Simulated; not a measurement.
# How long does ωB97M-V take for C2H5ClOSn?

C2H5ClOSn has 10 atoms, and is taken here with a charge of −1 and with spin multiplicity 2. A run at the ωB97M-V/def2-mTZVPP level (150 basis functions) needed 21 s, on 4 threads of an Arm Neoverse V1. Every run below took under a minute.

Neighbour distances include: Sn–O 2.53 Å, Sn–C 2.19 Å, C–Cl 1.72 Å, C–O 1.19 Å. Single points, computed with an electronic-structure code. Settings: unrestricted; core potential. Hardware for each run: 4 threads of an Arm Neoverse V1.

| Method | Basis | Energy (hartree) | Wall time | Notes |
| --- | --- | --- | --- | --- |
| r²SCAN50-D4 | def2-SVP (111 functions) | −828.51335 | 8.0 s | also forces |
| ωB97M-V | def2-mTZVPP (150 functions) | −828.84319 | 21 s |  |

No ratio is drawn from the two times, since the runs differ in settings.

The ωB97M-V/def2-mTZVPP run was launched with `dft run in.yaml --threads 4 --pin off --events-out ev --progress --plain --max-ram 10444MiB`.

Times are wall-clock times, each measured once on a host shared with other jobs, which makes it rough. The program was a development build of December 2026, and later builds may differ in speed. Unless noted, its times include a search for a lower state from other starts. Results belong to these settings; their convergence is not shown here.
